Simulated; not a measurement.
# C24H14: results and run times by method

C24H14 (SMILES C#Cc1ccc(C#Cc2ccc(C#Cc3ccccc3)cc2)cc1) has 38 atoms, and is taken here as neutral and with spin multiplicity 3, which need not be its ground state. A run at the PBE0-D4/def2-TZVP level (828 basis functions) finished in 9.5 s, on one NVIDIA H100 GPU and 2 threads of an AMD EPYC 7R13 (Zen 3). Every run below took under ten seconds.

Neighbour distances: C–C 1.22 to 1.43 Å, C–H 1.07 to 1.09 Å. Single points, run with an electronic-structure code. Settings: def2-TZVP (828 functions); unrestricted; no search from other starts; density fitting. Each one ran with one NVIDIA H100 GPU and 2 threads of an AMD EPYC 7R13 (Zen 3).
- PBE-D4 (started from an earlier run): 6.5 s; energy −921.89812 hartree
- PBE0-D4: 9.5 s; energy −921.94991 hartree

No ratio is drawn from the two times, since the runs differ in settings.

The PBE0-D4 run was launched with `dft run in.yaml --threads 2 --pin off --events-out ev --progress --plain --max-ram 32768MiB --backend cuda --devices 0, --max-vram 18GiB`.

Each time is the wall time of a single run on a shared host, where other jobs can slow it. Other jobs may have used the GPU too. The times of the program are those of a development build of December 2026. Results belong to these settings; their convergence is not shown here.
